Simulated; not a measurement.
# Zn6Se4Cl4: results and run times by method

Zn6Se4Cl4 has 14 atoms, and is taken here as neutral and with spin multiplicity 1. A run at the RPA@PBE/def2-SVP level (386 basis functions) needed 9.0 s, on one NVIDIA H100 GPU and 2 threads of an AMD EPYC 7R13 (Zen 3), building on an earlier run. Every run below took under a minute.

Neighbour distances: Zn–Se 2.37 to 2.65 Å, Zn–Zn 2.67 to 3.04 Å, Zn–Cl 2.13 to 2.39 Å. Single points, computed with an electronic-structure code. Settings: no search from other starts. Each run used one NVIDIA H100 GPU and 2 threads of an AMD EPYC 7R13 (Zen 3).

| Method | Basis | Energy (hartree) | Correlation energy (hartree) | HOMO–LUMO gap (eV) | Dipole (D) | Wall time | Notes |
| --- | --- | --- | --- | --- | --- | --- | --- |
| PBE-D4 | def2-SVP (386 functions) | −22116.96688 | – | 2.80 | – | 3.3 s | started from an earlier run |
| r²SCAN-D4 | def2-TZVP (628 functions) | −22123.89852 | – | 3.49 | – | 6.0 s | density fitting; started from an earlier run |
| PBE0-D4 | def2-SVP (386 functions) | −22117.60187 | – | 4.75 | – | 6.0 s | started from an earlier run |
| ωB97M-V | def2-TZVPD (718 functions) | −22122.94275 | – | – | 2.90 | 32 s | density fitting; also forces |
| PBE-QIDH | 6-31G (322 functions) | −22113.45926 | – | – | – | 24 s | 86 frozen orbitals; also forces |
| MP2 | def2-SVP (386 functions) | −22104.89489 | −3.26881 | – | – | 6.5 s | 110 frozen orbitals; started from an earlier run |
| RPA@PBE | def2-SVP (386 functions) | −22105.80172 | −4.40321 | – | – | 9.0 s | 110 frozen orbitals; started from an earlier run |

No ratio to PBE-D4/def2-SVP is drawn for the higher levels, because of different settings or a start from an earlier run.

The RPA@PBE/def2-SVP run was launched with `dft run in.yaml --threads 2 --pin off --events-out ev --progress --plain --max-ram 22528MiB --backend cuda --devices 0, --max-vram 18GiB`.

Each time is the wall time of a single run on a host shared with other jobs, which makes it rough. Other jobs may have used the GPU too. The times of the program are those of a development build of December 2026. The results hold for the settings shown, and need not be converged.
